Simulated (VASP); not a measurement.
# Li2O: results and run times by method

The system is a periodic cell of composition Li2O. A run at the HSE06 level (48 atoms, 1×1×1 k mesh) finished in 6.3 min in VASP, on one NVIDIA H100 GPU and 1 MPI rank on an AMD EPYC 7R13 (Zen 3). Every run below took under ten minutes.

Cell: 48 atoms, space group Fm-3m, edges of 8.013 Å, angles of 109.5°, 8.25 Å³ per atom. Single points, computed with VASP 6.6.1. Settings: plane waves to 520 eV with PAW (Li_sv, O).

| Method | k mesh | Gap (eV) | Wall time | Hardware | Notes |
| --- | --- | --- | --- | --- | --- |
| PBE | 2×2×2 shifted | 5.65 | 8.7 min | 1 MPI rank, Intel Xeon Platinum 8488C (Sapphire Rapids) | no spin polarisation |
| HSE06 | 1×1×1 | 6.60 | 6.3 min | 1 × NVIDIA H100 + 1 MPI rank, AMD EPYC 7R13 (Zen 3) | PRECFOCK = Fast; spin-polarised; also populations |

No ratio is drawn from the two times, since the runs differ in hardware and settings. The time of HSE06 includes a first step with PBE, which took 62 s.

Each step of the HSE06 run was launched with `mpirun -np 1 vasp_gam > vasp.out`.

Times are wall-clock times, each measured once on a host shared with other jobs, which makes it rough. Other jobs may have used the GPU too. Gaps are read on the k mesh, which can miss the band edges. The 1×1×1 mesh is coarse, and a denser one would cost more. Results belong to these settings; their convergence is not shown here.
